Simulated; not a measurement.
# What PBE and CCSD(T) cost for AlBSiH5

AlBSiH5 (SMILES [BH2][Al][SiH3]) has 8 atoms, and is taken here as neutral and with spin multiplicity 2. A run at the CCSD(T)/def2-TZVPP level (185 basis functions) finished in 8.4 min, on 2 threads of an Arm Neoverse V1.

Neighbour distances: Al–Si 2.45 Å, Al–B 2.00 Å, Si–H 1.49 Å, B–H 1.20 Å. Single points, computed with an electronic-structure code. Settings: def2-TZVPP (185 functions); unrestricted. Hardware for each run: 2 threads of an Arm Neoverse V1.

| Method | Energy (hartree) | Correlation energy (hartree) | Wall time | Notes |
| --- | --- | --- | --- | --- |
| PBE-D4 | −559.37969 | – | 3.9 s |  |
| r²SCAN-D4 | −559.63897 | – | 9.0 s |  |
| B3LYP-D4 | −559.77586 | – | 6.5 s |  |
| PBE0-D4 | −559.43941 | – | 6.0 s |  |
| ωB97M-V | −559.63629 | – | 19 s |  |
| CCSD(T) | −558.74639 | −0.35862 | 8.4 min | 11 frozen orbitals |

No ratio to PBE-D4 is drawn for the higher levels, because of different settings or searches for a lower state.

The CCSD(T) run was launched with `dft run in.yaml --threads 2 --pin off --events-out ev --progress --plain --max-ram 4352MiB`.

Each time is the wall time of a single run on a host shared with other jobs, which makes it rough. The times of the program are those of a development build of December 2026. Unless noted, its times include a search for a lower state from other starts. The results hold for the settings shown, and need not be converged.
